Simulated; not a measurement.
The cost of calculations on GeSiH4OBrF

GeSiH4OBrF (SMILES F[SiH](Br)[O][GeH3]) has 9 atoms, and is taken here as neutral and with spin multiplicity 3, which need not be its ground state. A run at the PBE0/def2-SVPD level (181 basis functions) needed 34 s, on 2 threads of an Intel Xeon 6975P-C (Granite Rapids).

Neighbour distances include: Si–Br 2.23 Å, Ge–O 1.83 Å, Si–F 1.62 Å, Si–O 1.62 Å. Single point, computed with an electronic-structure code. Settings: def2-SVPD (181 functions); unrestricted. PBE0 took 34 s on 2 threads of an Intel Xeon 6975P-C (Granite Rapids). Result: energy −5116.39801 hartree.

Another geometry was used too. Neighbour distances include: Si–Br 2.18 Å, Ge–O 1.76 Å, Si–F 1.59 Å, Si–O 1.60 Å. Single point, computed with an electronic-structure code. Settings: def2-SVP (130 functions); unrestricted; no search from other starts. r²SCAN-D4 took 4.5 s on 2 threads of an Intel Xeon 6975P-C (Granite Rapids). Result: energy −5117.11098 hartree.

The PBE0/def2-SVPD run was launched with:
    dft run input.yaml --threads 2 --pin off --max-ram 4350MiB --events-out events.jsonl --progress --plain --runs-dir runs

Each time is the wall time of a single run on a shared host, where other jobs can slow it. The program was a development build of December 2026, and later builds may differ in speed. Unless noted, its times include a search for a lower state from other starts. The results hold for the settings shown, and need not be converged.
